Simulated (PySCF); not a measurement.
# How long does LC-ωPBE take for C7H13?

C7H13 (SMILES C[C+]1CCCCC1) has 20 atoms, and is taken here with a charge of +1 and with spin multiplicity 1. A run at the LC-ωPBE/6-311+G** level (232 basis functions) needed 38 s in PySCF, on 1 thread of an AMD EPYC 7R43 (Zen 3). Every run below took under a minute.

Neighbour distances: C–C 1.45 to 1.58 Å, C–H 1.10 to 1.12 Å. NMR calculation, run with PySCF 2.14.0 (with in-house routines). Settings: pcSseg-1 (184 functions); density fitting. CAM-B3LYP took 31 s on 1 thread of an Arm Neoverse V1. Result: mean C shielding 86.9 ppm, mean H shielding 28.06 ppm, HOMO–LUMO gap 8.68 eV.

Another geometry was used too. Neighbour distances: C–C 1.45 to 1.58 Å, C–H 1.10 to 1.11 Å. Single point, computed with PySCF 2.14.0 (with in-house routines). Settings: 6-311+G** (232 functions); density fitting. LC-ωPBE took 38 s on 1 thread of an AMD EPYC 7R43 (Zen 3). Result: energy −274.18528 hartree, HOMO–LUMO gap 11.12 eV.

Each time is the wall time of a single run on a host shared with other jobs, which makes it rough. The results hold for the settings shown, and need not be converged.
